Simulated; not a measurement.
# C4H2FNO2 at 2 levels of theory: results, times and hardware

C4H2FNO2 (SMILES O=c1cnc(F)co1) has 10 atoms, and is taken here as neutral and with spin multiplicity 1. A run at the r²SCAN-D4/def2-SVP level (122 basis functions) took 2.0 s, on 2 threads of an Intel Xeon at 2.7 GHz.

Neighbour distances include: C–F 1.33 Å, C–O 1.20 to 1.39 Å, C–N 1.28 to 1.35 Å, C–C 1.35 to 1.47 Å. Single points, run with an electronic-structure code. Hardware for each run: 2 threads of an Intel Xeon at 2.7 GHz.
- r²SCAN-D4 (def2-SVP, 122 functions; no search from other starts): 2.0 s; energy −458.06131 hartree
- HF (STO-3G, 42 functions): 0.35 s; energy −450.17046 hartree

No cost ratio is given, since the runs differ in settings.

The r²SCAN-D4/def2-SVP run was launched with `dft run input.yaml --threads 2 --pin off --max-ram 4350MiB --events-out events.jsonl --progress --plain --runs-dir runs`.

Each time is the wall time of a single run on a shared host, where other jobs can slow it. The program was a development build of December 2026, and later builds may differ in speed. Unless noted, its times include a search for a lower state from other starts. The results hold for the settings shown, and need not be converged.
